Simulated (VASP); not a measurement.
# The cost of calculations on Al2O3

The system is a periodic cell of composition Al2O3. A run at the r²SCAN level (30 atoms, 4×8×2 k mesh) needed 50 min in VASP, with 1 MPI rank on an Intel Xeon Platinum 8559C (Emerald Rapids).

Cell: 30 atoms, space group P2_1/m, edges of 7.114, 2.914 and 13.842 Å, angles of 90°, 102.9° and 90°, 9.32 Å³ per atom. Single points with forces, stress and field gradients, run with VASP 6.6.1. Settings: plane waves to 520 eV with PAW (Al, O); no spin polarisation.

| Method | k mesh | Gap (eV) | Pressure (GPa) | Largest force (eV/Å) | Wall time | Hardware |
| --- | --- | --- | --- | --- | --- | --- |
| PBE | 4×8×2 shifted | 5.05 | 0.0 | 0.057 | 14 min | 1 MPI rank, Intel Xeon Platinum 8259CL (Cascade Lake) |
| r²SCAN | 4×8×2 | 5.52 | −7.2 | 0.359 | 50 min | 1 MPI rank, Intel Xeon Platinum 8559C (Emerald Rapids) |

No ratio is drawn from the two times, since the runs differ in hardware and settings. The time of r²SCAN includes a first step with PBE, which took 12 min.

Each step of the r²SCAN run was launched with `mpirun -np 1 vasp_std > vasp.out`.

Each time is the wall time of a single run on a host shared with other jobs, which makes it rough. Gaps are read on the k mesh, which can miss the band edges. The results hold for the settings shown, and need not be converged.
